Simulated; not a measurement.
C6H11CuN2: results and run times by method

C6H11CuN2 has 20 atoms, and is taken here with a charge of −1 and with spin multiplicity 2. A run at the PBE0-D4/def2-SVP level (198 basis functions) needed 16 s, on 4 threads of an Arm Neoverse V1. Every run below took under a minute.

Neighbour distances include: Cu–N 1.98 Å, Cu–C 1.93 to 2.39 Å, C–N 1.33 to 1.43 Å, C–C 1.26 to 1.50 Å. Single points, computed with an electronic-structure code. Settings: def2-SVP (198 functions); unrestricted; no search from other starts. Each run used 4 threads of an Arm Neoverse V1.

Method   Energy (hartree)  Wall time  Notes
PBE-D4   −1984.03385       9.0 s      started from an earlier run
PBE0-D4  −1984.05863       16 s
ωB97X-V  −1984.42967       29 s       started from an earlier run

No ratio to PBE-D4 is drawn for PBE0-D4 or ωB97X-V, because of different settings or a start from an earlier run. The highest filled level lies above zero in at least one run, where the extra charge is then held only by the finite basis.

The PBE0-D4 run was launched with:
    dft run in.yaml --threads 4 --pin off --events-out ev --progress --plain --max-ram 4787MiB

Times are wall-clock times, each measured once on a shared host, where other jobs can slow it. The program was a development build of December 2026, and later builds may differ in speed. The results hold for the settings shown, and need not be converged.
